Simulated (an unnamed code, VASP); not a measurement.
The cost of calculations on Ba2GeSe4

The system is a crystal of composition Ba2GeSe4. A relaxation of cell and atoms at the r²SCAN+rVV10 level (7 atoms, 4×4×6 k mesh) took 76 s in the unnamed code, on 4 threads of an Arm Neoverse V1.

Starting cell: 7 atoms, space group P4/mmm, edges of 7.308, 7.308 and 4.242 Å, angles of 90°, 32.36 Å³ per atom. Relaxation of cell and atoms, computed with the unnamed code. Further output: fields on a grid. Settings: plane waves to 500 eV with PAW; a 4×4×6 k mesh; no spin polarisation. r²SCAN+rVV10 took 76 s on 4 threads of an Arm Neoverse V1. Result: relaxed volume 33.26 Å³/atom, no gap.

Starting cell: 7 atoms, space group P4/mmm, edges of 7.165, 7.165 and 4.159 Å, angles of 90°, 30.50 Å³ per atom. Relaxation of cell and atoms, run with VASP 6.6.1. Settings: plane waves to 500 eV with PAW (Ba_sv, Ge_d, Se); a 4×4×6 k mesh; no spin polarisation; PBEsol. Result: relaxed volume 32.82 Å³/atom, no gap.

The r²SCAN+rVV10 run was launched with:
    dft run input.yaml --threads 4 --pin off --max-ram 4608MiB --backend cpu --events-out ev --progress --plain --runs-dir out

Each time is the wall time of a single run on a host shared with other jobs, which makes it rough. The unnamed code was a development build of December 2026, and later builds may differ in speed. Results belong to these settings; their convergence is not shown here.
